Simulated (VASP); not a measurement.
# What PBE and r²SCAN cost for Se

The system is a crystal of composition Se. A relaxation of cell and atoms at the r²SCAN level (1 atom, 8×8×8 k mesh) took 12 min in VASP, with 1 MPI rank on an Intel Xeon Platinum 8488C (Sapphire Rapids).

Starting cell: 1 atom, space group I4/mmm, edges of 3.432 Å, angles of 122.4°, 122.4° and 85.8°, 27.45 Å³ per atom. Relaxations of cell and atoms, computed with VASP 6.6.1. Settings: plane waves to 600 eV with PAW (Se); an 8×8×8 k mesh; no spin polarisation.

| Method | Relaxed volume (Å³/atom) | Gap (eV) | Wall time | Hardware |
| --- | --- | --- | --- | --- |
| PBE | 30.36 | none | 2.1 min | 1 MPI rank, Intel Xeon 6975P-C (Granite Rapids) |
| PBEsol | 24.10 | none | 2.1 min | 1 MPI rank, Intel Xeon 6975P-C (Granite Rapids) |
| r²SCAN | 26.84 | none | 12 min | 1 MPI rank, Intel Xeon Platinum 8488C (Sapphire Rapids) |

No ratio to PBE is drawn for r²SCAN, since the runs differ in hardware. The cell relaxes to 26.84 Å³ per atom with r²SCAN, against 30.36 with PBE. The time of r²SCAN includes a first step with PBE, which took 6.1 s.

Each step of the r²SCAN run was launched with `mpirun -np 1 vasp_std > vasp.out`.

Times are wall-clock times, each measured once on a shared host, where other jobs can slow it. The results hold for the settings shown, and need not be converged.
